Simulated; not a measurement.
# How long does CCSD(T) take for C7H3N2P?

C7H3N2P (SMILES N#Cc1cccpc1C#N) has 13 atoms, and is taken here as neutral and with spin multiplicity 1. A run at the CCSD(T)/def2-SVP level (159 basis functions) finished in 94 s, on 2 threads of an Arm Neoverse V2. Every run below took under five minutes.

Neighbour distances: C–P 1.74 to 1.76 Å, C–N 1.16 Å, C–C 1.39 to 1.44 Å, C–H 1.09 to 1.10 Å. Single points, computed with an electronic-structure code. Each one ran with 2 threads of an Arm Neoverse V2.

| Method | Basis | Energy (hartree) | Correlation energy (hartree) | Wall time | Notes |
| --- | --- | --- | --- | --- | --- |
| MP2 | def2-TZVPP (363 functions) | −718.15204 | −1.59003 | 25 s | 14 frozen orbitals |
| CCSD(T) | def2-SVP (159 functions) | −717.42927 | −1.40813 | 94 s | 14 frozen orbitals |

No ratio is drawn from the two times, since the runs differ in settings.

Another geometry was used too. Neighbour distances: C–P 1.74 to 1.75 Å, C–N 1.15 Å, C–C 1.38 to 1.42 Å, C–H 1.08 Å. Single point, run with an electronic-structure code. Settings: def2-SVP (159 functions); no search from other starts. r²SCAN-D4 took 3.6 s on 2 threads of an Arm Neoverse V2. Result: energy −718.72686 hartree, HOMO–LUMO gap 3.89 eV.

The CCSD(T)/def2-SVP run was launched with `dft run input.yaml --threads 2 --pin off --max-ram 5220MiB --events-out events.jsonl --progress --plain --runs-dir runs`.

Times are wall-clock times, each measured once on a host shared with other jobs, which makes it rough. The times of the program are those of a development build of December 2026. Unless noted, its times include a search for a lower state from other starts. The results hold for the settings shown, and need not be converged.
